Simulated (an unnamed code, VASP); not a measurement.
The cost of calculations on Ga4SbN3

The system is a crystal of composition Ga4SbN3. A run at the HSE06 level (8 atoms, 4×4×4 k mesh) needed 2.4 min in the unnamed code, on 4 threads of an Arm Neoverse V1.

Cell: 8 atoms, space group I-42m, edges of 5.929 Å, angles of 130.3°, 130.3° and 72.9°, 14.78 Å³ per atom. Single points with forces, stress and bands on a path, run with the unnamed code. Settings: no spin polarisation. Each one ran with 4 threads of an Arm Neoverse V1.

Method  Basis        k mesh  Gap (eV)  Pressure (GPa)  Largest force (eV/Å)  Wall time  Notes
PBE     PAW, 420 eV  8×8×8   none      4.3             0.128                 19 s
r²SCAN  PAW, 500 eV  8×8×8   none      0.0             0.009                 26 s       also fields on a grid
HSE06   PAW, 420 eV  4×4×4   0.16      −0.4            0.019                 2.4 min

No ratio to PBE is drawn for r²SCAN or HSE06, since the runs differ in settings.

Starting cell: 8 atoms, space group I-42m, edges of 5.987 Å, angles of 130.2°, 130.2° and 73.2°, 15.30 Å³ per atom. Relaxation of cell and atoms, run with VASP 6.6.1. Settings: plane waves to 600 eV with PAW (Ga_d, N, Sb); a 6×6×6 k mesh; no spin polarisation; r²SCAN. Result: relaxed volume 14.84 Å³/atom, no gap.

The HSE06 run was launched with:
    dft run input.yaml --threads 4 --pin off --max-ram 6451MiB --backend cpu --events-out ev --progress --plain --runs-dir out

Times are wall-clock times, each measured once on a host shared with other jobs, which makes it rough. The unnamed code was a development build of December 2026, and later builds may differ in speed. Gaps are read on the k mesh, which can miss the band edges. Results belong to these settings; their convergence is not shown here.
